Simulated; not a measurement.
# The cost of calculations on Ge2Se2F4

Ge2Se2F4 has 8 atoms, and is taken here as neutral and with spin multiplicity 1. A run at the RPA@PBE/def2-TZVP level (316 basis functions) needed 16 s, on 4 threads of an Arm Neoverse V2, building on an earlier run. Every run below took under a minute.

Neighbour distances: Ge–Se 2.35 Å, Ge–Ge 2.94 Å, Ge–F 1.72 Å. Single points, run with an electronic-structure code. Settings: no search from other starts. Each run used 4 threads of an Arm Neoverse V2.

| Method | Basis | Energy (hartree) | Correlation energy (hartree) | HOMO–LUMO gap (eV) | Wall time | Notes |
| --- | --- | --- | --- | --- | --- | --- |
| PBE-D4 | def2-TZVP (316 functions) | −9355.25502 | – | 3.34 | 5.5 s | started from an earlier run |
| B97M-V | def2-TZVP (316 functions) | −9355.15792 | – | 4.02 | 18 s | started from an earlier run |
| r²SCAN-D4 | def2-TZVP (316 functions) | −9356.76826 | – | 3.77 | 11 s | started from an earlier run |
| HF | 6-31G (144 functions) | −9346.90451 | – | 11.14 | 2.1 s |  |
| B3LYP-D4 | 6-31G (144 functions) | −9355.38323 | – | 4.62 | 4.0 s |  |
| BHLYP-D4 | def2-TZVP (316 functions) | −9356.76144 | – | 7.31 | 17 s | started from an earlier run |
| CAM-B3LYP-D4 | def2-TZVP (316 functions) | −9357.36405 | – | 7.62 | 15 s | started from an earlier run |
| B2GP-PLYP | cc-pVDZ (164 functions) | −9354.02772 | – | – | 9.0 s | 40 frozen orbitals |
| MP2 | def2-TZVP (316 functions) | −9350.65215 | −2.00997 | – | 18 s | 40 frozen orbitals; started from an earlier run |
| RPA@PBE | def2-TZVP (316 functions) | −9351.43118 | −2.94768 | – | 16 s | 40 frozen orbitals; started from an earlier run |

On like hardware and at like settings, B3LYP-D4/6-31G took about 1.9 times as long as HF/6-31G. No ratio to HF/6-31G is drawn for the other higher levels, since the runs differ in settings.

The RPA@PBE/def2-TZVP run was launched with `dft run in.yaml --threads 4 --pin off --events-out ev --progress --plain --max-ram 4787MiB`.

Times are wall-clock times, each measured once on a host shared with other jobs, which makes it rough. The program was a development build of December 2026, and later builds may differ in speed. Results belong to these settings; their convergence is not shown here.
